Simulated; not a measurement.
# Y32N31F at 2 levels of theory: results, times and hardware

The system is a supercell of composition Y32N31F with a charge of +2 per cell. A run at the HSE06 level (64 atoms, 1×1×1 shifted k mesh) finished in 15 s, on one NVIDIA GB200 GPU and 8 threads of an Arm Neoverse V2. Every run below took under a minute.

Cell: 64 atoms, edges of 9.713 Å, angles of 90°, 14.32 Å³ per atom. Single point with forces, populations and analysis of states, computed with an electronic-structure code. Settings: plane waves to 420 eV with PAW; a 1×1×1 shifted k mesh; no spin polarisation; symmetry off. HSE06 took 15 s on one NVIDIA GB200 GPU and 8 threads of an Arm Neoverse V2. Result: gap 2.52 eV, largest force 0.124 eV/Å.

Starting cell: 64 atoms, edges of 9.713 Å, angles of 90°, 14.32 Å³ per atom. Its atoms' positions may differ from those above. Relaxation of the atoms, run with an electronic-structure code. Further output: populations. Settings: plane waves to 420 eV with PAW; a 1×1×1 shifted k mesh; no spin polarisation; symmetry off. PBEsol took 3.9 s on one NVIDIA GB200 GPU and 8 threads of an Arm Neoverse V2. Result: gap 1.45 eV.

The HSE06 run was launched with `dft run in.yaml --threads 8 --pin off --max-ram 118750MiB --runs-dir r --events-out ev --progress --plain --backend cuda --devices 0, --max-vram 170GiB`.

Times are wall-clock times, each measured once on a host shared with other jobs, which makes it rough. Other jobs may have used the GPU too. The times of the program are those of a development build of December 2026. Gaps lie between the cell's highest filled and lowest empty level on the k mesh. Results belong to these settings; their convergence is not shown here.
